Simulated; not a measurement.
# How long does CCSD(T) take for InNH6?

InNH6 has 8 atoms, and is taken here with a charge of −1 and with spin multiplicity 2. A run at the CCSD(T)/def2-TZVPD level (147 basis functions) took 59 s, on 4 threads of an Arm Neoverse V2, building on an earlier run. Every run below took under five minutes.

Neighbour distances: In–N 2.43 Å, In–H 1.75 Å, N–H 1.02 Å. Single points, run with an electronic-structure code. Settings: def2-TZVPD (147 functions); unrestricted; core potential. Hardware for each run: 4 threads of an Arm Neoverse V2.
- PBE-D4 (no search from other starts; started from an earlier run): 3.5 s; energy −248.41824 hartree
- r²SCAN-D4 (no search from other starts; started from an earlier run): 4.0 s; energy −248.52713 hartree
- PBE0-D4: 3.8 s; energy −248.42271 hartree
- CCSD(T) (5 frozen orbitals; no search from other starts; started from an earlier run): 59 s; energy −247.71642 hartree, correlation energy −0.59085 hartree

No ratio to PBE-D4 is drawn for r²SCAN-D4, PBE0-D4 or CCSD(T), because of different settings or a start from an earlier run. The highest filled level lies above zero in at least one run, where the extra charge is then held only by the finite basis.

The CCSD(T) run was launched with `dft run in.yaml --threads 4 --pin off --events-out ev --progress --plain --max-ram 3916MiB`.

Times are wall-clock times, each measured once on a host shared with other jobs, which makes it rough. The program was a development build of December 2026, and later builds may differ in speed. Unless noted, its times include a search for a lower state from other starts. Results belong to these settings; their convergence is not shown here.
